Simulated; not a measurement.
# What r²SCAN and HSE06 cost for Si22BiO48

The system is a supercell of composition Si22BiO48. A run at the HSE06 level (71 atoms, 1×1×1 shifted k mesh) took 28 s, on one NVIDIA GB200 GPU and 8 threads of an Arm Neoverse V2.

Cell: 71 atoms, edges of 9.902, 9.902 and 10.886 Å, angles of 90°, 90° and 120°, 13.02 Å³ per atom. Single points with forces, populations and analysis of states, computed with an electronic-structure code. Settings: a 1×1×1 shifted k mesh; spin-polarised; symmetry off; total moment held. Each run used one NVIDIA GB200 GPU and 8 threads of an Arm Neoverse V2.
- r²SCAN (plane waves to 500 eV with PAW): 6.1 s; gap 1.18 eV, largest force 1.080 eV/Å, net moment 1.00 μB
- HSE06 (plane waves to 420 eV with PAW): 28 s; gap 2.27 eV, largest force 1.824 eV/Å, net moment 1.00 μB

No cost ratio is given, since the runs differ in settings. The forces show that the atoms are well away from equilibrium.

The HSE06 run was launched with `dft run in.yaml --threads 8 --pin off --max-ram 118750MiB --runs-dir r --events-out ev --progress --plain --backend cuda --devices 0, --max-vram 170GiB`.

Times are wall-clock times, each measured once on a shared host, where other jobs can slow it. Other jobs may have used the GPU too. The times of the program are those of a development build of December 2026. With spin, its times can include a search for a lower state. Gaps lie between the cell's highest filled and lowest empty level on the k mesh. The 1×1×1 mesh is coarse, and a denser one would cost more. Some runs may not have reached the lowest state. Results belong to these settings; their convergence is not shown here.
